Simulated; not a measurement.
# Si17BiN24H at 2 levels of theory: results, times and hardware

The system is a supercell of composition Si17BiN24H. A run at the HSE06 level (43 atoms, 1×1×1 shifted k mesh) needed 41 s, on 7 threads of an Arm Neoverse V2. Every run below took under a minute.

Starting cell: 43 atoms, edges of 7.625, 7.625 and 8.731 Å, angles of 90°, 90° and 120°, 10.22 Å³ per atom. Relaxation of the atoms, computed with an electronic-structure code. Further output: populations. Settings: plane waves to 420 eV with PAW; a 1×1×1 shifted k mesh; no spin polarisation; symmetry off. PBEsol took 28 s on 7 threads of an Arm Neoverse V2. Result: gap 2.37 eV.

Cell: 43 atoms, edges of 7.625, 7.625 and 8.731 Å, angles of 90°, 90° and 120°, 10.22 Å³ per atom. Its atoms' positions may differ from those above. Single point with forces, populations and analysis of states, computed with an electronic-structure code. Settings: plane waves to 420 eV with PAW; a 1×1×1 shifted k mesh; no spin polarisation; symmetry off. HSE06 took 41 s on 7 threads of an Arm Neoverse V2. Result: gap 3.66 eV, largest force 0.563 eV/Å.

The forces show that the atoms are well away from equilibrium.

The HSE06 run was launched with `dft run in.yaml --threads 7 --pin off --max-ram 13300MiB --runs-dir r --events-out ev --progress --plain`.

Each time is the wall time of a single run on a shared host, where other jobs can slow it. The times of the program are those of a development build of December 2026. Gaps lie between the cell's highest filled and lowest empty level on the k mesh. The 1×1×1 mesh is coarse, and a denser one would cost more. Results belong to these settings; their convergence is not shown here.
